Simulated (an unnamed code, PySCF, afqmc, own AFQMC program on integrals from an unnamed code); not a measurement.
# Timings for CH2N: PBE, CCSDT(Q) and more

CH2N (SMILES [CH]=N) has 4 atoms, and is taken here as neutral and with spin multiplicity 2. A run at the CCSDT(Q)/def2-TZVP level (74 basis functions) needed 21 s in the unnamed code, on one NVIDIA H100 GPU and 1 thread of an AMD EPYC 7R13 (Zen 3).

Neighbour distances: C–N 1.21 Å, N–H 1.02 Å, C–H 1.08 Å. Single points, run with the unnamed code. Settings: STO-3G (12 functions); unrestricted. Each run used 1 thread of an Arm Neoverse V1.

| Method | Energy (hartree) | Correlation energy (hartree) | Wall time | Notes |
| --- | --- | --- | --- | --- |
| PBE | −92.60163 | – | 0.89 s |  |
| r²SCAN | −92.67364 | – | 2.3 s |  |
| HF | −92.17433 | – | 0.08 s |  |
| B3LYP | −92.71300 | – | 1.0 s |  |
| HSE06 | −92.60989 | – | 1.3 s |  |
| PBE0 | −92.61499 | – | 0.99 s |  |
| B2PLYP | −92.57092 | – | 1.0 s | 2 frozen orbitals |
| MP2 | −92.26640 | −0.09207 | 0.08 s | 2 frozen orbitals |
| RPA@PBE | −92.36850 | −0.20912 | 1.1 s | 2 frozen orbitals |
| CCSD(T) | −92.30842 | −0.13409 | 0.14 s | 2 frozen orbitals |
| CCSDT | −92.30913 | −0.13480 | 0.42 s | 2 frozen orbitals |
| CCSDT(Q) | −92.30945 | −0.13512 | 0.61 s | 2 frozen orbitals |
| CCSDTQ | −92.30947 | −0.13514 | 16 s | 2 frozen orbitals |
| full CI | −92.30951 | – | 0.46 s | 2 frozen orbitals |

No ratio to PBE is drawn for the higher levels, because of different settings or searches for a lower state. ⟨S²⟩ of the unrestricted determinant reaches 0.95, against 0.75 for a pure spin state. CCSDTQ lies 1.05 millihartree below CCSD(T). The T1 diagnostic reaches 0.055, so coupled cluster is less dependable here than usual.

Another geometry was used too. Neighbour distances: C–N 1.23 Å, N–H 1.03 Å, C–H 1.11 Å. Single point, run with afqmc (an in-house AFQMC program). Settings: def2-TZVP (74 functions); unrestricted; 11 correlated electrons; integrals made beforehand. AFQMC/CISD (phaseless, with the CISD trial state; statistical error 0.29 millihartree) result: energy −93.80739 hartree.

Neighbour distances: C–N 1.21 Å, N–H 1.02 Å, C–H 1.08 Å. Single points, computed with PySCF 2.14.0. Settings: STO-3G (12 functions); unrestricted. Each run used 1 thread of an Arm Neoverse V1.

| Method | Energy (hartree) | Correlation energy (hartree) | Dipole (D) | Notes |
| --- | --- | --- | --- | --- |
| PBE | −92.60163 | – | 1.88 |  |
| r²SCAN | −92.67364 | – | 1.88 |  |
| PBE0 | −92.61499 | – | 1.90 |  |
| B2PLYP | −92.57092 | – | – | 2 frozen orbitals |
| MP2 | −92.26640 | −0.09207 | – | 2 frozen orbitals |
| CISD | −92.29722 | −0.12289 | – | 2 frozen orbitals |
| CCSD(T) | −92.30842 | −0.13409 | – | 2 frozen orbitals |
| CCSDT | −92.30913 | −0.13480 | – | 2 frozen orbitals |

⟨S²⟩ of the unrestricted determinant reaches 0.95, against 0.75 for a pure spin state. CCSDT lies 0.71 millihartree below CCSD(T). The T1 diagnostic reaches 0.055, so coupled cluster is less dependable here than usual.

Neighbour distances: C–N 1.23 Å, N–H 1.03 Å, C–H 1.11 Å. Single points, computed with the unnamed code. Settings: unrestricted.

| Method | Basis | Energy (hartree) | Correlation energy (hartree) | Wall time | Hardware | Notes |
| --- | --- | --- | --- | --- | --- | --- |
| PBE | def2-TZVP (74 functions) | −93.89013 | – | 0.73 s | 1 thread, AMD EPYC 7R13 (Zen 3) |  |
| CCSD(T) | def2-TZVPP (90 functions) | −93.81223 | −0.37158 | 6.0 s | 1 × NVIDIA H100 + 1 thread, AMD EPYC 7R13 (Zen 3) | 2 frozen orbitals |
| CCSDT(Q) | def2-TZVP (74 functions) | −93.80788 | −0.36849 | 21 s | 1 × NVIDIA H100 + 1 thread, AMD EPYC 7R13 (Zen 3) | 2 frozen orbitals |

No ratio to PBE/def2-TZVP is drawn for CCSD(T)/def2-TZVPP or CCSDT(Q)/def2-TZVP, since the runs differ in hardware or settings.

The CCSDT(Q)/def2-TZVP run was launched with `dft run in.yaml --threads 1 --pin off --events-out ev --progress --plain --max-ram 16896MiB --backend cuda --devices 0, --max-vram 18GiB`.

Each time is the wall time of a single run on a host shared with other jobs, which makes it rough. Other jobs may have used the GPU too. The unnamed code was a development build of December 2026, and later builds may differ in speed. Unless noted, its times include a search for a lower state from other starts. Results belong to these settings; their convergence is not shown here.
